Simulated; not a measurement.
# AlBHS: results and run times by method

AlBHS has 4 atoms, and is taken here as neutral and with spin multiplicity 2. A run at the CCSD(T)/def2-TZVPP level (129 basis functions) finished in 18 s, on 2 threads of an Arm Neoverse V1. Every run below took under a minute.

Neighbour distances: Al–S 2.25 Å, B–S 1.77 Å, Al–B 2.03 Å, Al–H 1.57 Å. Single points, computed with an electronic-structure code. Settings: def2-TZVPP (129 functions); unrestricted. Each run used 2 threads of an Arm Neoverse V1.

| Method | Energy (hartree) | Correlation energy (hartree) | Wall time | Notes |
| --- | --- | --- | --- | --- |
| PBE-D4 | −665.69385 | – | 2.5 s |  |
| r²SCAN-D4 | −665.96912 | – | 7.5 s |  |
| B3LYP-D4 | −666.08193 | – | 2.9 s |  |
| PBE0-D4 | −665.74998 | – | 3.1 s |  |
| ωB97M-V | −665.98373 | – | 10 s |  |
| CCSD(T) | −665.05270 | −0.36526 | 18 s | 11 frozen orbitals |

No ratio to PBE-D4 is drawn for the higher levels, because of different settings or searches for a lower state.

Neighbour distances at the start: Al–S 2.34 Å, B–S 1.76 Å, Al–B 2.06 Å, Al–H 1.60 Å. Geometry optimisation, run with an electronic-structure code. Settings: def2-TZVP; unrestricted. MP2 took 41 s on 1 thread of an Arm Neoverse V1. Result: energy −664.99503 hartree, correlation energy −0.30738 hartree.

The CCSD(T)/def2-TZVPP run was launched with `dft run in.yaml --threads 2 --pin off --events-out ev --progress --plain --max-ram 4352MiB`.

Each time is the wall time of a single run on a host shared with other jobs, which makes it rough. The times of the program are those of a development build of December 2026. Unless noted, its times include a search for a lower state from other starts. Results belong to these settings; their convergence is not shown here.
